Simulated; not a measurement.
# The cost of calculations on CdCO3

The system is a crystal of composition CdCO3. A relaxation of cell and atoms at the r²SCAN+rVV10 level (5 atoms, 10×10×10 k mesh) needed 4.3 min, on 2 threads of an Arm Neoverse V2. Every run below took under five minutes.

Starting cell: 5 atoms, space group R3m, edges of 9.880 Å, angles of 15°, 11.27 Å³ per atom. Relaxation of cell and atoms, run with an electronic-structure code. Further output: fields on a grid. Settings: plane waves to 500 eV with PAW; a 10×10×10 k mesh; no spin polarisation. r²SCAN+rVV10 took 4.3 min on 2 threads of an Arm Neoverse V2. Result: relaxed volume 10.52 Å³/atom, no gap.

Starting cell: 5 atoms, space group R3m, edges of 7.552 Å, angles of 23°, 11.55 Å³ per atom. Relaxation of cell and atoms, computed with an electronic-structure code. Settings: plane waves to 420 eV with PAW; an 8×8×8 k mesh; no spin polarisation. PBEsol took 3.2 min on 2 threads of an Arm Neoverse V2. Result: relaxed volume 11.27 Å³/atom, no gap.

The r²SCAN+rVV10 run was launched with `dft run input.yaml --threads 2 --pin off --max-ram 2211MiB --backend cpu --events-out ev --progress --plain --runs-dir out`.

Times are wall-clock times, each measured once on a host shared with other jobs, which makes it rough. The times of the program are those of a development build of December 2026. The results hold for the settings shown, and need not be converged.
